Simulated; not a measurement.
# GeSiF6 at 11 levels of theory: results, times and hardware

GeSiF6 (SMILES F[Si](F)(F)[Ge]([F])([F])[F]) has 8 atoms, and is taken here as neutral and with spin multiplicity 1. A run at the CCSD(T)/def2-SVP level (134 basis functions) finished in 16 s, on 8 threads of an Arm Neoverse V2. Every run below took under a minute.

Neighbour distances: Ge–Si 2.38 Å, Ge–F 1.71 Å, Si–F 1.57 Å. Single points, computed with an electronic-structure code. Each one ran with 8 threads of an Arm Neoverse V2.

| Method | Basis | Energy (hartree) | Correlation energy (hartree) | HOMO–LUMO gap (eV) | Dipole (D) | Wall time | Notes |
| --- | --- | --- | --- | --- | --- | --- | --- |
| BLYP-D4 | def2-TZVPP (276 functions) | −2966.21382 | – | 6.98 | – | 1.4 s |  |
| revPBE-D4 | def2-TZVPP (276 functions) | −2965.75411 | – | 7.05 | – | 1.4 s |  |
| B97M-V | def2-TZVPP (276 functions) | −2965.50180 | – | 7.63 | – | 5.5 s |  |
| r²SCAN-D4 | def2-TZVPP (276 functions) | −2965.91067 | – | 7.61 | 1.90 | 3.7 s | also forces |
| HSE06-D4 | def2-TZVPP (276 functions) | −2965.20207 | – | 8.61 | – | 2.9 s |  |
| PBE0-D4 | def2-TZVPP (276 functions) | −2965.23132 | – | 9.39 | – | 2.6 s |  |
| ωB97X-V | def2-TZVPP (276 functions) | −2965.73971 | – | 13.86 | – | 5.5 s |  |
| B2PLYP | def2-TZVPP (276 functions) | −2965.39342 | – | – | – | 4.4 s | 20 frozen orbitals |
| MP2 | def2-TZVPP (276 functions) | −2963.40843 | −1.83970 | – | – | 3.1 s | 20 frozen orbitals |
| RPA@PBE | def2-TZVPP (276 functions) | −2964.16144 | −2.72383 | – | – | 4.2 s | 20 frozen orbitals |
| CCSD(T) | def2-SVP (134 functions) | −2961.83625 | −1.44113 | – | – | 16 s | 20 frozen orbitals |

On like hardware and at like settings, B2PLYP/def2-TZVPP took about 3.2 times as long as BLYP-D4/def2-TZVPP, MP2/def2-TZVPP about 2.2 times and RPA@PBE/def2-TZVPP about 3.0 times. No ratio to BLYP-D4/def2-TZVPP is drawn for r²SCAN-D4/def2-TZVPP or CCSD(T)/def2-SVP, since the runs differ in settings.

The CCSD(T)/def2-SVP run was launched with `dft run in.yaml --threads 8 --pin off --events-out ev --progress --plain --max-ram 18278MiB`.

Each time is the wall time of a single run on a shared host, where other jobs can slow it. The times of the program are those of a development build of December 2026. Unless noted, its times include a search for a lower state from other starts. The results hold for the settings shown, and need not be converged.
